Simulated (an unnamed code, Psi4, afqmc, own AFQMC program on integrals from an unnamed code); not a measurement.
The cost of calculations on CS2

CS2 has 3 atoms, and is taken here as neutral and with spin multiplicity 1.

Neighbour distances: C–S 1.56 Å. Single points, run with the unnamed code.

Method    Basis                        Energy (hartree)  Correlation energy (hartree)  HOMO–LUMO gap (eV)  Wall time  Hardware                                            Notes
PBE       cc-pV(D+d)Z (60 functions)   −834.12754        –                             4.03                0.64 s     1 thread, AMD EPYC 7R13 (Zen 3)
B97M-V    cc-pV(D+d)Z (60 functions)   −834.31482        –                             –                   2.4 s      1 thread, AMD EPYC 7R13 (Zen 3)
r²SCAN    cc-pV(D+d)Z (60 functions)   −834.43651        –                             –                   1.6 s      1 thread, AMD EPYC 7R13 (Zen 3)
HF        cc-pV(D+d)Z (60 functions)   −832.93511        –                             –                   1.2 s      1 thread, AMD EPYC 7R13 (Zen 3)                     unrestricted
B3LYP     cc-pV(D+d)Z (60 functions)   −834.53928        –                             –                   1.6 s      1 thread, AMD EPYC 7R13 (Zen 3)
PBE0      cc-pV(D+d)Z (60 functions)   −834.18221        –                             5.88                1.4 s      1 thread, AMD EPYC 7R13 (Zen 3)
ωB97M-V   cc-pV(D+d)Z (60 functions)   −834.45198        –                             9.91                3.7 s      1 thread, AMD EPYC 7R13 (Zen 3)
PBE-QIDH  cc-pV(D+d)Z (60 functions)   −833.96523        –                             –                   2.0 s      1 thread, AMD EPYC 7R13 (Zen 3)                     11 frozen orbitals
RPA@PBE   cc-pV(D+d)Z (60 functions)   −833.52497        −0.61619                      –                   1.3 s      1 thread, AMD EPYC 7R13 (Zen 3)                     11 frozen orbitals
CCSD(T)   cc-pV(D+d)Z (60 functions)   −833.36905        −0.43394                      –                   0.97 s     1 thread, AMD EPYC 7R13 (Zen 3)                     11 frozen orbitals
CCSD(T)   cc-pV(Q+d)Z (183 functions)  −833.55782        −0.57788                      –                   4.3 s      1 × NVIDIA H100 + 2 threads, AMD EPYC 7R13 (Zen 3)  11 frozen orbitals
BCCD(T)   cc-pV(D+d)Z (60 functions)   −833.36927        −0.43416                      –                   1.2 s      1 thread, AMD EPYC 7R13 (Zen 3)                     11 frozen orbitals
CCSDT(Q)  cc-pV(D+d)Z (60 functions)   −833.37202        −0.43691                      –                   38 s       1 thread, AMD EPYC 7R13 (Zen 3)                     11 frozen orbitals
CCSDTQ    STO-3G (23 functions)        −823.90357        −0.18170                      –                   6.5 s      1 thread, AMD EPYC 7R13 (Zen 3)                     11 frozen orbitals
full CI   STO-3G (23 functions)        −823.90354        –                             –                   1.4 s      1 thread, AMD EPYC 7R13 (Zen 3)                     11 frozen orbitals

At the same numerical settings on the same kind of machine, ωB97M-V/cc-pV(D+d)Z took about 1.5 times as long as B97M-V/cc-pV(D+d)Z, BCCD(T)/cc-pV(D+d)Z about 0.51 times and CCSDT(Q)/cc-pV(D+d)Z about 16 times. A ratio under one can come from fewer iterations or a quieter host. No ratio to B97M-V/cc-pV(D+d)Z is drawn for the other higher levels, because of different hardware or settings, a very short run or possibly different loads on the hosts. CCSDT(Q)/cc-pV(D+d)Z lies 2.97 millihartree below CCSD(T)/cc-pV(D+d)Z.

Neighbour distances at the start: C–S 1.55 Å. Geometry optimisations, computed with the unnamed code.

Method     Basis                       Energy (hartree)  Correlation energy (hartree)  Wall time  Hardware                                                 Notes
PBE-D4     def2-TZVPP (115 functions)  −834.15715        –                             4.4 s      2 threads, Arm Neoverse V1
r²SCAN-D4  def2-TZVPP (115 functions)  −834.46142        –                             7.7 s      2 threads, Arm Neoverse V1
B3LYP-D4   def2-TZVPP (115 functions)  −834.57102        –                             4.9 s      2 threads, Arm Neoverse V1
B2PLYP     def2-TZVPP (115 functions)  −834.25315        –                             19 s       2 threads, Arm Neoverse V1                               11 frozen orbitals
MP2        def2-TZVPP (115 functions)  −833.45311        −0.49503                      83 s       2 threads, Intel Xeon at 2.5 GHz (Skylake/Cascade Lake)  11 frozen orbitals
CCSD(T)    cc-pV(T+d)Z                 −833.51391        −0.54297                      31 s       4 threads, Arm Neoverse V2                               11 frozen orbitals

No ratio to PBE-D4/def2-TZVPP is drawn for the higher levels, because of different hardware or settings or possibly different numbers of steps. A busy host probably lengthened the run of MP2/def2-TZVPP.

Neighbour distances: C–S 1.56 Å. Single point, computed with afqmc (an in-house AFQMC program). Settings: def2-TZVP (105 functions); 16 correlated electrons; integrals made beforehand. AFQMC/CISD (phaseless, with the CISD trial state; statistical error 0.25 millihartree) result: energy −833.49801 hartree.

Neighbour distances: C–S 1.55 Å. Single points, run with Psi4 1.11. Settings: cc-pVTZ (98 functions).

Method  Energy (hartree)  Correlation energy (hartree)  HOMO–LUMO gap (eV)  Notes
PBE     −834.15838        –                             4.07
r²SCAN  −834.46651        –                             4.43
HF      −832.96700        –                             11.60
PBE0    −834.21232        –                             5.91
B2PLYP  −834.26010        –                             –                   11 frozen orbitals; density fitting for correlation
MP2     −833.46083        −0.49383                      –                   11 frozen orbitals
MP3     −833.47288        −0.50588                      –                   11 frozen orbitals
CCSD    −833.47255        −0.50555                      –                   11 frozen orbitals

MP2 gives 98 % of the correlation energy of CCSD.

The AFQMC/CISD/def2-TZVP run was launched with:
    afqmc ham --method phaseless --trial cisd --walkers 4000 --populations 20 --least-time 60 --time-step 0.005 --steps-per-block 50 --equilibration-blocks 28 --max-blocks 4000 --target-error 0.00024 --factor-cut 1e-05 --seed 5133 --release-times 0.24,0.51,0.99,1.5 --release-step 0.03 --release-every 4 --taylor-order 6

Times are wall-clock times, each measured once on a host shared with other jobs, which makes it rough. Other jobs may have used the GPU too. The times of the unnamed code are those of a development build of December 2026. Unless noted, its times include a search for a lower state from other starts. Results belong to these settings; their convergence is not shown here.
